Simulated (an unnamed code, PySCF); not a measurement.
# C4H11BClP: results and run times by method

C4H11BClP (SMILES C=CCC[BH-]([PH3+])Cl) has 18 atoms, and is taken here as neutral and with spin multiplicity 1. An NMR calculation at the PBE0/pcSseg-1 level (188 basis functions) finished in PySCF.

Neighbour distances include: B–Cl 1.87 Å, B–P 1.95 Å, C–C 1.32 to 1.54 Å, B–C 1.62 Å. Single points, run with the unnamed code. Each one ran with 4 threads of an Intel Xeon Platinum 8259CL (Cascade Lake).
- r²SCAN-D4 (def2-SVP, 161 functions; no search from other starts): 2.2 s; energy −984.88922 hartree
- HF (STO-3G, 54 functions): 0.38 s; energy −971.88909 hartree

No cost ratio is given, since the runs differ in settings.

Neighbour distances include: B–Cl 1.87 Å, B–P 1.95 Å, C–C 1.32 to 1.54 Å, B–C 1.62 Å. NMR calculation with field gradients and fields on a grid, computed with PySCF 2.14.0 (with in-house routines). Settings: pcSseg-1 (188 functions); density fitting. Result: mean C shielding 101.6 ppm, mean H shielding 28.34 ppm, HOMO–LUMO gap 7.42 eV.

The r²SCAN-D4/def2-SVP run was launched with `dft run input.yaml --threads 4 --pin off --max-ram 7830MiB --events-out events.jsonl --progress --plain --runs-dir runs`.

Times are wall-clock times, each measured once on a shared host, where other jobs can slow it. The times of the unnamed code are those of a development build of December 2026. Unless noted, its times include a search for a lower state from other starts. The results hold for the settings shown, and need not be converged.
